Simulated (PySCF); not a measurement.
# C2H6Sm at 2 levels of theory: results, times and hardware

C2H6Sm has 9 atoms, and is taken here as neutral and with spin multiplicity 1. A run at the M06-L level (89 basis functions) took 6.4 s in PySCF, on 2 threads of an Arm Neoverse V2, building on an earlier run. Every run below took under ten seconds.

Neighbour distances: Sm–C 2.55 Å, C–H 1.11 Å. Single points with forces, run with PySCF 2.14.0. Settings: Sm lcecp-0-SVP with ECP52, C def2-SVP, H def2-SVP (89 functions); density fitting; 6 f electrons in the core, outside the multiplicity; started from an earlier run. Hardware for each run: 2 threads of an Arm Neoverse V2.

| Method | Energy (hartree) | HOMO–LUMO gap (eV) | Dipole (D) | Wall time |
| --- | --- | --- | --- | --- |
| BP86 | −108.60874 | 2.03 | 5.50 | 4.4 s |
| M06-L | −108.54521 | 2.63 | 6.64 | 6.4 s |

No ratio is drawn from the two times, because of a start from an earlier run.

The M06-L run was launched with `OMP_NUM_THREADS=2 python run.py`.

Times are wall-clock times, each measured once on a shared host, where other jobs can slow it. The results hold for the settings shown, and need not be converged.
